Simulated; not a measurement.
# What PBEsol and HSE06 cost for Ta7InO19

The system is a supercell of composition Ta7InO19 with a charge of −1 per cell. A run at the HSE06 level (27 atoms, 1×1×1 shifted k mesh) needed 85 s, on 8 threads of an Intel Xeon Platinum 8259CL (Cascade Lake), building on an earlier run. Every run below took under five minutes.

Cell: 27 atoms, edges of 12.505, 6.727 and 13.272 Å, angles of 68.6°, 30.1° and 81.3°, 18.07 Å³ per atom. Single points with forces, computed with an electronic-structure code. Settings: a 1×1×1 shifted k mesh; spin-polarised; total moment held. Each run used 8 threads of an Intel Xeon Platinum 8259CL (Cascade Lake).
- PBEsol (plane waves to 550 eV with PAW (an earlier set)): 8.7 s; gap 0.81 eV, largest force 0.012 eV/Å, net moment 1.00 μB
- r²SCAN (plane waves to 500 eV with PAW (an earlier set)): 15 s; gap 1.32 eV, largest force 0.272 eV/Å, net moment 1.00 μB
- HSE06 (plane waves to 420 eV with PAW (an earlier set); started from an earlier run; also populations, field gradients and analysis of states): 85 s; gap 1.82 eV, largest force 0.519 eV/Å, net moment 1.00 μB

No ratio to PBEsol is drawn for r²SCAN or HSE06, since the runs differ in settings.

The HSE06 run was launched with `dft run input.yaml --threads 8 --pin off --max-ram 19783MiB --backend cpu --events-out ev --progress --plain --runs-dir out`.

Times are wall-clock times, each measured once on a shared host, where other jobs can slow it. The times of the program are those of a development build of December 2026. With spin, its times can include a search for a lower state. Gaps lie between the cell's highest filled and lowest empty level on the k mesh. The 1×1×1 mesh is coarse, and a denser one would cost more. The results hold for the settings shown, and need not be converged.
